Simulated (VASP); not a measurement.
# PtZnCl6 at 2 levels of theory: results, times and hardware

The system is a crystal of composition PtZnCl6. A run at the HSE06 level (8 atoms, 2×2×2 k mesh) needed 9.9 min in VASP, with 1 MPI rank on an AMD EPYC 7R13 (Zen 3).

Cell: 8 atoms, space group R-3, edges of 6.212, 6.212 and 6.918 Å, angles of 63.3°, 116.7° and 120°, 24.71 Å³ per atom. Single points with forces and stress, computed with VASP 6.6.1. Settings: no spin polarisation.

| Method | Basis | k mesh | Gap (eV) | Pressure (GPa) | Largest force (eV/Å) | Wall time | Hardware | Notes |
| --- | --- | --- | --- | --- | --- | --- | --- | --- |
| PBE | PAW (Cl, Pt, Zn), 500 eV | 4×4×4 | 1.21 | −0.2 | 1.020 | 2.0 min | 1 MPI rank, Intel Xeon |  |
| HSE06 | PAW (Cl, Pt, Zn), 400 eV | 2×2×2 | 2.41 | −2.4 | 0.798 | 9.9 min | 1 MPI rank, AMD EPYC 7R13 (Zen 3) | also fields on a grid |

No cost ratio is given, since the runs differ in hardware and settings. The forces show that the atoms are well away from equilibrium. The time of HSE06 includes a first step with PBE, which took 25 s.

Each step of the HSE06 run was launched with `mpirun -np 1 vasp_std > vasp.out`.

Each time is the wall time of a single run on a shared host, where other jobs can slow it. Gaps are read on the k mesh, which can miss the band edges. Results belong to these settings; their convergence is not shown here.
